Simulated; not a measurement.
# In32AsO46: results and run times by method

The system is a supercell of composition In32AsO46 with a charge of +1 per cell. A run at the HSE06 level (79 atoms, 1×1×1 shifted k mesh) took 27 s, on one NVIDIA GB200 GPU and 8 threads of an Arm Neoverse V2. Every run below took under a minute.

Cell: 79 atoms, edges of 10.161 Å, angles of 90°, 13.28 Å³ per atom. Single point with forces, populations and analysis of states, computed with an electronic-structure code. Settings: plane waves to 420 eV with PAW; a 1×1×1 shifted k mesh; no spin polarisation; symmetry off. HSE06 took 27 s on one NVIDIA GB200 GPU and 8 threads of an Arm Neoverse V2. Result: gap 2.08 eV, largest force 0.231 eV/Å.

Starting cell: 79 atoms, edges of 10.161 Å, angles of 90°, 13.28 Å³ per atom. Its atoms' positions may differ from those above. Relaxation of the atoms, run with an electronic-structure code. Further output: populations. Settings: plane waves to 420 eV with PAW; a 1×1×1 shifted k mesh; no spin polarisation; symmetry off. PBEsol took 5.6 s on one NVIDIA GB200 GPU and 8 threads of an Arm Neoverse V2. Result: gap 1.08 eV.

The HSE06 run was launched with `dft run in.yaml --threads 8 --pin off --max-ram 118750MiB --runs-dir r --events-out ev --progress --plain --backend cuda --devices 0, --max-vram 170GiB`.

Each time is the wall time of a single run on a shared host, where other jobs can slow it. Other jobs may have used the GPU too. The program was a development build of December 2026, and later builds may differ in speed. Gaps lie between the cell's highest filled and lowest empty level on the k mesh. Results belong to these settings; their convergence is not shown here.
